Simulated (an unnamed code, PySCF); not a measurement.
# How long does CCSD(T) take for C2H5O?

C2H5O (SMILES C1C[OH+]1) has 8 atoms, and is taken here with a charge of +1 and with spin multiplicity 1. A run at the CCSD(T)/def2-QZVPP level (318 basis functions) needed 1.9 min in the unnamed code, on 4 threads of an Intel Xeon at 2.5 GHz (Skylake/Cascade Lake).

Neighbour distances: C–O 1.51 Å, C–C 1.45 Å, O–H 0.97 Å, C–H 1.08 Å. Single points, computed with the unnamed code. Each one ran with 4 threads of an Intel Xeon at 2.5 GHz (Skylake/Cascade Lake).

| Method | Basis | Energy (hartree) | Correlation energy (hartree) | Wall time | Notes |
| --- | --- | --- | --- | --- | --- |
| LDA | def2-TZVPP | −152.86416 | – | 1.3 s |  |
| PBE-D4 | def2-TZVPP | −153.97101 | – | 1.5 s |  |
| r²SCAN-D4 | def2-TZVPP | −154.06950 | – | 2.2 s |  |
| B3LYP-D4 | def2-TZVPP | −154.16401 | – | 2.2 s |  |
| PBE0-D4 | def2-SVP (67 functions) | −153.80101 | – | 0.96 s |  |
| ωB97M-V | def2-TZVPP | −154.08866 | – | 4.9 s |  |
| B2PLYP | def2-TZVPP | −154.03227 | – | 3.6 s | 3 frozen orbitals |
| CCSD(T) | def2-TZVPP | −153.85512 | −0.60780 | 9.6 s | 3 frozen orbitals |
| CCSD(T) | def2-QZVPP (318 functions) | −153.89718 | −0.64288 | 1.9 min | 3 frozen orbitals |

On like hardware and at like settings, ωB97M-V/def2-TZVPP took about 3.2 times as long as PBE-D4/def2-TZVPP, B2PLYP/def2-TZVPP about 2.4 times and CCSD(T)/def2-TZVPP about 6.3 times. No ratio to PBE-D4/def2-TZVPP is drawn for PBE0-D4/def2-SVP or CCSD(T)/def2-QZVPP, since the runs differ in settings.

Another geometry was used too. Neighbour distances: C–O 1.49 Å, C–C 1.46 Å, O–H 0.98 Å, C–H 1.09 Å. Single points, run with PySCF 2.14.0 (with in-house routines). Settings: def2-TZVP (123 functions); density fitting. Hardware for each run: 1 thread of an Arm Neoverse V1.

| Method | Energy (hartree) | HOMO–LUMO gap (eV) |
| --- | --- | --- |
| PBE-D3(BJ) | −153.96935 | 8.27 |
| r²SCAN-D3(BJ) | −154.06616 | 9.15 |
| HF | −153.24324 | 18.21 |
| HSE06 | −153.98964 | 10.21 |

The CCSD(T)/def2-QZVPP run was launched with `dft run input.yaml --threads 4 --pin off --max-ram 10240MiB --backend cpu --events-out ev --progress --plain --runs-dir out`.

Times are wall-clock times, each measured once on a shared host, where other jobs can slow it. The times of the unnamed code are those of a development build of December 2026. Unless noted, its times include a search for a lower state from other starts. Results belong to these settings; their convergence is not shown here.
